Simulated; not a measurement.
# What r²SCAN and CCSD(T) cost for AlGeNH3

AlGeNH3 (SMILES [AlH][NH+]=[GeH-]) has 6 atoms, and is taken here as neutral and with spin multiplicity 2. A run at the CCSD(T)/def2-SVP level (79 basis functions) finished in 15 s, on 1 thread of an Arm Neoverse V1. Every run below took under a minute.

Neighbour distances include: Ge–N 1.86 Å, Al–N 1.82 Å, Ge–H 1.60 Å, Al–H 1.61 Å. Single points, computed with an electronic-structure code. Settings: unrestricted. Hardware for each run: 1 thread of an Arm Neoverse V1.

| Method | Basis | Energy (hartree) | Correlation energy (hartree) | Wall time | Notes |
| --- | --- | --- | --- | --- | --- |
| MP2 | def2-TZVPP (163 functions) | −2374.00301 | −0.50513 | 17 s | 15 frozen orbitals |
| CCSD(T) | def2-SVP (79 functions) | −2373.54713 | −0.46689 | 15 s | 15 frozen orbitals |

No cost ratio is given, since the runs differ in settings.

Another geometry was used too. Neighbour distances include: Ge–N 1.86 Å, Al–N 1.81 Å, Ge–H 1.67 Å, Al–H 1.59 Å. Single point, run with an electronic-structure code. Settings: def2-SVP (79 functions); unrestricted; no search from other starts. r²SCAN-D4 took 5.7 s on 1 thread of an Arm Neoverse V1. Result: energy −2375.50284 hartree.

The CCSD(T)/def2-SVP run was launched with `dft run input.yaml --threads 1 --pin off --max-ram 2610MiB --events-out events.jsonl --progress --plain --runs-dir runs`.

Times are wall-clock times, each measured once on a host shared with other jobs, which makes it rough. The times of the program are those of a development build of December 2026. Unless noted, its times include a search for a lower state from other starts. The results hold for the settings shown, and need not be converged.
